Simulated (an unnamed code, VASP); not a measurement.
How long does G₀W₀@PBE take for TlCl?

The system is a crystal of composition TlCl. A run at the G₀W₀@PBE level (2 atoms, 4×4×4 k mesh) needed 16 s in the unnamed code, on one NVIDIA H100 GPU and 2 threads of an AMD EPYC 7R13 (Zen 3).

Cell: 2 atoms, space group Fm-3m, edges of 4.549 Å, angles of 60°, 33.27 Å³ per atom. Single points, computed with the unnamed code. Settings: no spin polarisation.

Method      Basis        k mesh  Gap (eV)  Pressure (GPa)  Wall time  Hardware                                              Notes
PBE         PAW, 420 eV  8×8×8   2.41      0.9             1.2 s      2 threads, Arm Neoverse V1                            also forces, stress and bands on a path
r²SCAN      PAW, 500 eV  6×6×6   2.71      0.0             1.9 s      2 threads, Arm Neoverse V1                            also forces and stress
HSE06       PAW, 420 eV  4×4×4   3.16      0.8             9.3 s      4 threads, Arm Neoverse N1                            also forces, stress and fields on a grid
HSE06       PAW, 420 eV  6×6×6   3.16      0.8             99 s       2 threads, Intel Xeon Platinum 8259CL (Cascade Lake)  also forces, stress, bands on a path and fields on a grid
PBE0        PAW, 420 eV  6×6×6   3.82      0.7             99 s       2 threads, Intel Xeon Platinum 8259CL (Cascade Lake)  also forces, stress and bands on a path
G₀W₀@HSE06  PAW, 420 eV  4×4×4   4.24      –               48 s       1 × NVIDIA H100 + 2 threads, AMD EPYC 7R13 (Zen 3)    364 empty bands; screening to 180 eV; contour deformation
G₀W₀@PBE    PAW, 420 eV  4×4×4   3.87      –               16 s       1 × NVIDIA H100 + 2 threads, AMD EPYC 7R13 (Zen 3)    707 empty bands; screening to 260 eV; contour deformation
G₀W₀@PBE0   PAW, 420 eV  4×4×4   4.45      –               53 s       1 × NVIDIA H100 + 2 threads, AMD EPYC 7R13 (Zen 3)    364 empty bands; screening to 180 eV; contour deformation

No ratio to PBE is drawn for the higher levels, since the runs differ in hardware or settings. The 4.24 eV of G₀W₀@HSE06 is a quasiparticle gap; its starting point has 3.16 eV.

Another cell: 2 atoms, space group Fm-3m, edges of 4.613 Å, angles of 60°, 34.71 Å³ per atom. Single point, computed with VASP 6.6.1. Settings: plane waves to 400 eV with PAW (Cl_GW, Tl_d_GW); a 3×3×3 k mesh; no spin polarisation; RPA@PBE (response to 250 eV, extrapolated; PRECFOCK = Fast). Result: correlation energy −13.943 eV/atom.

Starting cell: 2 atoms, space group Fm-3m, edges of 4.549 Å, angles of 60°, 33.27 Å³ per atom. Relaxation of cell and atoms, run with VASP 6.6.1. Settings: plane waves to 500 eV with PAW (Cl, Tl_d); a 4×4×4 k mesh; no spin polarisation; HSE06. Result: relaxed volume 34.53 Å³/atom, gap 3.31 eV.

Starting cell: 2 atoms, space group Fm-3m, edges of 4.618 Å, angles of 60°, 34.83 Å³ per atom. Relaxations of cell and atoms, computed with the unnamed code. Settings: a 6×6×6 k mesh; no spin polarisation. Each run used 2 threads of an Intel Xeon Platinum 8259CL (Cascade Lake).

Method  Basis        Relaxed volume (Å³/atom)  Gap (eV)  Wall time
PBEsol  PAW, 420 eV  31.79                     2.10      3.8 s
r²SCAN  PAW, 500 eV  33.27                     2.71      8.4 s

No ratio is drawn from the two times, since the runs differ in settings.

The r²SCAN (relaxation) run was launched with:
    dft run input.yaml --threads 2 --pin off --max-ram 2211MiB --backend cpu --events-out ev --progress --plain --runs-dir out

Times are wall-clock times, each measured once on a host shared with other jobs, which makes it rough. Other jobs may have used the GPU too. The times of the unnamed code are those of a development build of December 2026. Gaps are read on the k mesh, which can miss the band edges. Results belong to these settings; their convergence is not shown here.
